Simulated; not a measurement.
# How long does r²SCAN take for BeSb2Se4?

The system is a crystal of composition BeSb2Se4. A run at the r²SCAN level (7 atoms, 6×6×6 k mesh) needed 56 s, on 1 thread of an Arm Neoverse V2. Every run below took under five minutes.

Starting cell: 7 atoms, space group I-42m, edges of 6.435 Å, angles of 115.5°, 115.5° and 98°, 28.44 Å³ per atom. Relaxation of cell and atoms, computed with an electronic-structure code. Settings: plane waves to 420 eV with PAW; a 6×6×6 k mesh; no spin polarisation. PBE took 2.5 min on 1 thread of an Arm Neoverse V2. Result: relaxed volume 29.19 Å³/atom, no gap.

Another cell: 7 atoms, space group I-42m, edges of 6.546 Å, angles of 117.8°, 117.8° and 93.8°, 29.19 Å³ per atom. Single point with forces and stress, run with an electronic-structure code. Settings: plane waves to 500 eV with PAW; a 6×6×6 k mesh; no spin polarisation. r²SCAN took 56 s on 1 thread of an Arm Neoverse V2. Result: no gap, pressure −0.9 GPa, largest force 0.143 eV/Å.

The r²SCAN run was launched with `dft run input.yaml --threads 1 --pin off --max-ram 2560MiB --backend cpu --events-out ev --progress --plain --runs-dir out`.

Each time is the wall time of a single run on a shared host, where other jobs can slow it. The times of the program are those of a development build of December 2026. Results belong to these settings; their convergence is not shown here.
